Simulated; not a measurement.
# How long does HSE06 take for Hf16H2O31?

The system is a supercell of composition Hf16H2O31 with a charge of +1 per cell. A run at the HSE06 level (49 atoms, 1×1×1 shifted k mesh) finished in 41 s, on one NVIDIA H100 GPU and 4 threads of an AMD EPYC 7R13 (Zen 3). Every run below took under a minute.

Cell: 49 atoms, edges of 10.192, 10.353 and 5.271 Å, angles of 90°, 99.6° and 90°, 11.19 Å³ per atom. Single points with forces, populations and analysis of states, computed with an electronic-structure code. Settings: a 1×1×1 shifted k mesh; spin-polarised; symmetry off. Hardware for each run: one NVIDIA H100 GPU and 4 threads of an AMD EPYC 7R13 (Zen 3).

| Method | Basis | Gap (eV) | Largest force (eV/Å) | Net moment (μB) | Wall time |
| --- | --- | --- | --- | --- | --- |
| r²SCAN | PAW, 500 eV | 0.51 | 0.685 | 1.00 | 11 s |
| HSE06 | PAW, 420 eV | 1.09 | 0.803 | 1.00 | 41 s |

No ratio is drawn from the two times, since the runs differ in settings. At one k point in this cell, the results of HSE06 may be off. The forces show that the atoms are well away from equilibrium.

The HSE06 run was launched with `dft run in.yaml --threads 4 --pin off --max-ram 61750MiB --runs-dir r --events-out ev --progress --plain --backend cuda --devices 0, --max-vram 37GiB`.

Each time is the wall time of a single run on a host shared with other jobs, which makes it rough. Other jobs may have used the GPU too. The times of the program are those of a development build of December 2026. With spin, its times can include a search for a lower state. Gaps lie between the cell's highest filled and lowest empty level on the k mesh. The 1×1×1 mesh is coarse, and a denser one would cost more. The results hold for the settings shown, and need not be converged.
